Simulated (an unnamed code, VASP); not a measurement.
The cost of calculations on K3ZnCPO7

The system is a periodic cell of composition K3ZnCPO7. A run at the r²SCAN level (26 atoms, 4×3×3 k mesh) took 2.7 min in the unnamed code, on 1 thread of an Arm Neoverse V1.

Cell: 26 atoms, space group P2_1/m, edges of 5.606, 7.012 and 9.682 Å, angles of 90°, 90.6° and 90°, 14.64 Å³ per atom. Single points with forces, stress, populations and field gradients, run with the unnamed code. Settings: a 4×3×3 k mesh; no spin polarisation. Each one ran with 1 thread of an Arm Neoverse V1.

Method  Basis        Gap (eV)  Pressure (GPa)  Largest force (eV/Å)  Wall time  Notes
PBE     PAW, 420 eV  3.87      −0.4            0.356                 81 s
r²SCAN  PAW, 500 eV  4.48      −4.3            0.841                 2.7 min    also fields on a grid

No ratio is drawn from the two times, since the runs differ in settings.

The cell is the same as above. Single point with forces, stress and field gradients, run with VASP 6.6.1. Settings: plane waves to 580 eV with PAW (C, K_sv, O, P, Zn); a 4×3×3 k mesh; no spin polarisation; r²SCAN on one NVIDIA H100 GPU and 4 MPI ranks on an AMD EPYC 7R13 (Zen 3). Result: gap 4.48 eV, pressure −4.2 GPa, largest force 0.554 eV/Å.

The forces show that the atoms are well away from equilibrium.

The r²SCAN (unnamed code) run was launched with:
    dft run input.yaml --threads 1 --pin off --max-ram 2560MiB --backend cpu --events-out ev --progress --plain --runs-dir out

Each time is the wall time of a single run on a host shared with other jobs, which makes it rough. The times of the unnamed code are those of a development build of December 2026. Gaps are read on the k mesh, which can miss the band edges. The results hold for the settings shown, and need not be converged.
